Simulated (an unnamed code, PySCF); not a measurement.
# What BLYP and CCSD(T) cost for CH4F2O2Sn

CH4F2O2Sn (SMILES C[O][Sn]([OH])([F])[F]) has 10 atoms, and is taken here as neutral and with spin multiplicity 1. A run at the CCSD(T)/def2-TZVPP level (261 basis functions) needed 9.5 s in the unnamed code, on one NVIDIA H100 GPU and 2 threads of an AMD EPYC 7R13 (Zen 3).

Neighbour distances include: Sn–F 1.89 to 1.90 Å, Sn–O 1.92 to 1.93 Å, C–O 1.42 Å, O–H 0.96 Å. Single points, computed with the unnamed code. Settings: core potential.

| Method | Basis | Energy (hartree) | Correlation energy (hartree) | HOMO–LUMO gap (eV) | Dipole (D) | Wall time | Hardware | Notes |
| --- | --- | --- | --- | --- | --- | --- | --- | --- |
| BLYP-D4 | def2-TZVPP (261 functions) | −605.11790 | – | 3.74 | – | 3.0 s | 2 threads, AMD EPYC 7R13 (Zen 3) |  |
| revPBE-D4 | def2-TZVPP (261 functions) | −605.14256 | – | 3.88 | – | 2.8 s | 2 threads, AMD EPYC 7R13 (Zen 3) |  |
| B97M-V | def2-TZVPP (261 functions) | −605.09438 | – | 4.46 | – | 14 s | 2 threads, AMD EPYC 7R13 (Zen 3) |  |
| r²SCAN-D4 | def2-TZVPP (261 functions) | −605.11607 | – | 4.40 | 2.60 | 6.5 s | 2 threads, AMD EPYC 7R13 (Zen 3) | also forces |
| CAM-B3LYP-D4 | def2-TZVPP (261 functions) | −605.08954 | – | 8.93 | – | 6.0 s | 2 threads, AMD EPYC 7R13 (Zen 3) |  |
| HSE06-D4 | def2-TZVPP (261 functions) | −604.79995 | – | 5.66 | – | 5.5 s | 2 threads, AMD EPYC 7R13 (Zen 3) |  |
| PBE0-D4 | def2-TZVPP (261 functions) | −604.81873 | – | 6.45 | – | 5.0 s | 2 threads, AMD EPYC 7R13 (Zen 3) |  |
| PBE-QIDH | def2-TZVPP (261 functions) | −604.57214 | – | – | – | 10 s | 2 threads, AMD EPYC 7R13 (Zen 3) | 9 frozen orbitals |
| MP2 | def2-QZVPP (487 functions) | −604.22030 | −1.78681 | – | – | 4.2 s | 1 × NVIDIA H100 + 2 threads, AMD EPYC 7R13 (Zen 3) | 9 frozen orbitals |
| RPA@PBE | def2-TZVPP (261 functions) | −604.51268 | −2.19895 | – | – | 12 s | 2 threads, AMD EPYC 7R13 (Zen 3) | 9 frozen orbitals |
| CCSD(T) | def2-TZVPP (261 functions) | −603.93386 | −1.52395 | – | – | 9.5 s | 1 × NVIDIA H100 + 2 threads, AMD EPYC 7R13 (Zen 3) | 9 frozen orbitals |

At the same numerical settings on the same kind of machine, PBE0-D4/def2-TZVPP took about 1.7 times as long as BLYP-D4/def2-TZVPP, PBE-QIDH/def2-TZVPP about 3.4 times and RPA@PBE/def2-TZVPP about 4.1 times. No ratio to BLYP-D4/def2-TZVPP is drawn for r²SCAN-D4/def2-TZVPP, MP2/def2-QZVPP or CCSD(T)/def2-TZVPP, since the runs differ in hardware or settings.

Neighbour distances include: Sn–F 1.89 to 1.90 Å, Sn–O 1.92 to 1.93 Å, C–O 1.42 Å, O–H 0.96 Å. Single points with forces, computed with PySCF 2.14.0. Settings: def2-SVP (116 functions); core potential. Hardware for each run: 1 thread of an Intel Xeon at 2.7 GHz.

| Method | Energy (hartree) | HOMO–LUMO gap (eV) | Dipole (D) |
| --- | --- | --- | --- |
| SVWN5 | −601.64907 | 3.64 | 2.70 |
| HF | −601.88850 | 14.69 | 2.98 |
| PBE0 | −604.29658 | 6.53 | 2.72 |

The CCSD(T)/def2-TZVPP run was launched with `dft run in.yaml --threads 2 --pin off --events-out ev --progress --plain --max-ram 32768MiB --backend cuda --devices 0, --max-vram 18GiB`.

Times are wall-clock times, each measured once on a shared host, where other jobs can slow it. Other jobs may have used the GPU too. The unnamed code was a development build of December 2026, and later builds may differ in speed. Unless noted, its times include a search for a lower state from other starts. The results hold for the settings shown, and need not be converged.
